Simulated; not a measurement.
The cost of calculations on CH3F4MoN

CH3F4MoN (SMILES C[N]=[Mo]([F])([F])([F])[F]) has 10 atoms, and is taken here as neutral and with spin multiplicity 1. A run at the CCSD(T)/def2-TZVPP level (284 basis functions) finished in 7.9 min, on 8 threads of an Arm Neoverse V2. Every run below took under ten minutes.

Neighbour distances: Mo–F 1.85 Å, Mo–N 1.67 Å, C–N 1.41 Å, C–H 1.09 Å. Single points, run with an electronic-structure code. Settings: def2-TZVPP (284 functions); core potential.

Method      Energy (hartree)  Correlation energy (hartree)  HOMO–LUMO gap (eV)  Dipole (D)  Wall time  Hardware                    Notes
BLYP-D4     −562.64311        –                             3.41                –           1.9 s      8 threads, Arm Neoverse V2
revPBE-D4   −562.61365        –                             3.45                –           1.8 s      8 threads, Arm Neoverse V2
B97M-V      −562.53929        –                             3.85                –           8.0 s      8 threads, Arm Neoverse V2
r²SCAN-D4   −562.52290        –                             3.75                4.23        3.5 s      8 threads, Arm Neoverse V2  also forces
HSE06-D4    −562.14877        –                             4.94                –           2.3 s      8 threads, Arm Neoverse V2
PBE0-D4     −562.17049        –                             5.73                –           2.8 s      8 threads, Arm Neoverse V2
r²SCANh-D4  −562.45870        –                             4.62                –           3.5 s      8 threads, Arm Neoverse V2
PBE-QIDH    −562.03868        –                             –                   –           5.5 s      8 threads, Arm Neoverse V2  6 frozen orbitals
MP2         −561.67890        −1.99583                      –                   –           10 s       4 threads, Arm Neoverse V1  6 frozen orbitals
RPA@PBE     −562.44664        −2.89667                      –                   –           6.5 s      8 threads, Arm Neoverse V2  6 frozen orbitals
CCSD(T)     −561.70634        −2.02328                      –                   –           7.9 min    8 threads, Arm Neoverse V2  6 frozen orbitals

On like hardware and at like settings, PBE-QIDH took about 3.0 times as long as BLYP-D4, RPA@PBE about 3.5 times and CCSD(T) about 260 times. No ratio to BLYP-D4 is drawn for r²SCAN-D4 or MP2, since the runs differ in hardware or settings. MP2 gives 99 % of the correlation energy of CCSD(T).

The CCSD(T) run was launched with:
    dft run in.yaml --threads 8 --pin off --events-out ev --progress --plain --max-ram 18278MiB

Times are wall-clock times, each measured once on a host shared with other jobs, which makes it rough. The program was a development build of December 2026, and later builds may differ in speed. Unless noted, its times include a search for a lower state from other starts. The results hold for the settings shown, and need not be converged.
